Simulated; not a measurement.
# AlNH3O at 4 levels of theory: results, times and hardware

AlNH3O (SMILES [NH][AlH][OH]) has 6 atoms, and is taken here as neutral and with spin multiplicity 2. A run at the CCSD(T)/def2-TZVP level (117 basis functions) took 20 s, on 1 thread of an Intel Xeon 6975P-C (Granite Rapids). Every run below took under five minutes.

Neighbour distances include: Al–O 1.71 Å, Al–N 1.80 Å, Al–H 1.58 Å, O–H 0.96 Å. Single points, run with an electronic-structure code. Settings: unrestricted. Each run used 1 thread of an Intel Xeon 6975P-C (Granite Rapids).
- PBE0 (def2-TZVPD, 147 functions; also forces): 5.7 s; energy −374.01704 hartree, dipole 1.35 D
- CCSD(T) (def2-TZVP, 117 functions; 7 frozen orbitals): 20 s; energy −373.59847 hartree, correlation energy −0.52316 hartree

No cost ratio is given, since the runs differ in settings.

Neighbour distances at the start include: Al–O 1.72 Å, Al–N 1.81 Å, Al–H 1.59 Å, O–H 0.97 Å. Geometry optimisation, run with an electronic-structure code. Settings: def2-TZVP (117 functions); unrestricted. MP2 took 1.7 min on 1 thread of an Intel Xeon Platinum 8488C (Sapphire Rapids). Result: energy −373.55743 hartree, correlation energy −0.48126 hartree.

Another geometry was used too. Neighbour distances include: Al–O 1.64 Å, Al–N 1.76 Å, Al–H 1.52 Å, O–H 0.95 Å. Single point, run with an electronic-structure code. Settings: def2-SVP (61 functions); unrestricted; no search from other starts. r²SCAN-D4 took 5.4 s on 1 thread of an Intel Xeon 6975P-C (Granite Rapids). Result: energy −373.91628 hartree.

The CCSD(T)/def2-TZVP run was launched with `dft run input.yaml --threads 1 --pin off --max-ram 2610MiB --events-out events.jsonl --progress --plain --runs-dir runs`.

Each time is the wall time of a single run on a shared host, where other jobs can slow it. The program was a development build of December 2026, and later builds may differ in speed. Unless noted, its times include a search for a lower state from other starts. The results hold for the settings shown, and need not be converged.
